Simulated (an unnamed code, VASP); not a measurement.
# C12N3H9S12 at 2 levels of theory: results, times and hardware

The system is a disordered cell of composition C12N3H9S12. A relaxation of the atoms at the r²SCAN-D3(BJ) level (36 atoms, 1×1×1 k mesh) finished in 4.7 min in the unnamed code, on 2 threads of an Arm Neoverse V1.

Starting cell: 36 atoms, edges of 9.185 Å, angles of 90°, 21.53 Å³ per atom. Relaxation of the atoms, run with the unnamed code. Settings: plane waves to 500 eV with PAW; a 1×1×1 k mesh; no spin polarisation. r²SCAN-D3(BJ) took 4.7 min on 2 threads of an Arm Neoverse V1. Result: gap 3.62 eV.

Another structure of this composition: 36 atoms, edges of 9.513 Å, angles of 90°, 23.92 Å³ per atom. Single point with forces and stress, computed with VASP 6.6.1. Settings: plane waves to 520 eV with PAW (C, H, N, S); a 1×1×1 k mesh; no spin polarisation; PBE-D3(BJ) with 1 MPI rank on an Intel Xeon (Emerald Rapids). Result: gap 2.75 eV, pressure −0.6 GPa, largest force 4.314 eV/Å.

The forces show that the atoms are well away from equilibrium.

The r²SCAN-D3(BJ) run was launched with `dft run input.yaml --threads 2 --pin off --max-ram 5120MiB --backend cpu --events-out ev --progress --plain --runs-dir out`.

Each time is the wall time of a single run on a shared host, where other jobs can slow it. The times of the unnamed code are those of a development build of December 2026. Gaps lie between the cell's highest filled and lowest empty level on the k mesh. Results belong to these settings; their convergence is not shown here.
